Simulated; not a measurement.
# What r²SCAN and PBE0 cost for AlPH3F2

AlPH3F2 (SMILES [F][AlH-]([F])[PH2]) has 7 atoms, and is taken here with a charge of −1 and with spin multiplicity 3, which need not be its ground state. A run at the PBE0/def2-TZVPD level (193 basis functions) finished in 41 s, on 2 threads of an Intel Xeon Platinum 8259CL (Cascade Lake). Every run below took under a minute.

Neighbour distances: Al–P 2.42 Å, Al–F 1.73 Å, P–H 1.43 Å, Al–H 1.62 Å. Single point, computed with an electronic-structure code. Settings: def2-TZVPD (193 functions); unrestricted. PBE0 took 41 s on 2 threads of an Intel Xeon Platinum 8259CL (Cascade Lake). Result: energy −785.00936 hartree.

Another geometry was used too. Neighbour distances: Al–P 2.42 Å, Al–F 1.69 Å, P–H 1.38 Å, Al–H 1.56 Å. Single point, computed with an electronic-structure code. Settings: def2-SVPD (118 functions); unrestricted; no search from other starts. r²SCAN-D4 took 4.8 s on 2 threads of an Intel Xeon Platinum 8259CL (Cascade Lake). Result: energy −784.86904 hartree.

The highest filled level lies above zero in at least one run, where the extra charge is then held only by the finite basis.

The PBE0/def2-TZVPD run was launched with `dft run input.yaml --threads 2 --pin off --max-ram 4350MiB --events-out events.jsonl --progress --plain --runs-dir runs`.

Each time is the wall time of a single run on a host shared with other jobs, which makes it rough. The times of the program are those of a development build of December 2026. Unless noted, its times include a search for a lower state from other starts. Results belong to these settings; their convergence is not shown here.
